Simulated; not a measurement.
# C26H18F6 at 3 levels of theory: results, times and hardware

C26H18F6 (SMILES FC(F)(F)C=Cc1ccc(C=Cc2ccc(C=Cc3ccc(C(F)(F)F)cc3)cc2)cc1) has 50 atoms, and is taken here as neutral and with spin multiplicity 1. A run at the PBE0-D4/def2-TZVP level (1100 basis functions) took 16 s, on one NVIDIA H100 GPU and 2 threads of an AMD EPYC 7R13 (Zen 3), building on an earlier run.

Neighbour distances: C–F 1.35 to 1.36 Å, C–C 1.35 to 1.51 Å, C–H 1.10 Å. Single points, computed with an electronic-structure code. Settings: def2-TZVP (1100 functions); no search from other starts; density fitting; started from an earlier run. Hardware for each run: one NVIDIA H100 GPU and 2 threads of an AMD EPYC 7R13 (Zen 3).

| Method | Energy (hartree) | HOMO–LUMO gap (eV) | Dipole (D) | Wall time | Notes |
| --- | --- | --- | --- | --- | --- |
| PBE-D4 | −1599.51412 | 1.92 | – | 10 s |  |
| r²SCAN-D4 | −1600.49933 | 2.08 | 0.61 | 15 s | also forces |
| PBE0-D4 | −1599.57629 | 3.28 | 0.55 | 16 s | also forces |

No ratio to PBE-D4 is drawn for r²SCAN-D4 or PBE0-D4, since the runs differ in settings.

The PBE0-D4 run was launched with `dft run in.yaml --threads 2 --pin off --events-out ev --progress --plain --max-ram 32768MiB --backend cuda --devices 0, --max-vram 18GiB`.

Each time is the wall time of a single run on a host shared with other jobs, which makes it rough. Other jobs may have used the GPU too. The times of the program are those of a development build of December 2026. Results belong to these settings; their convergence is not shown here.
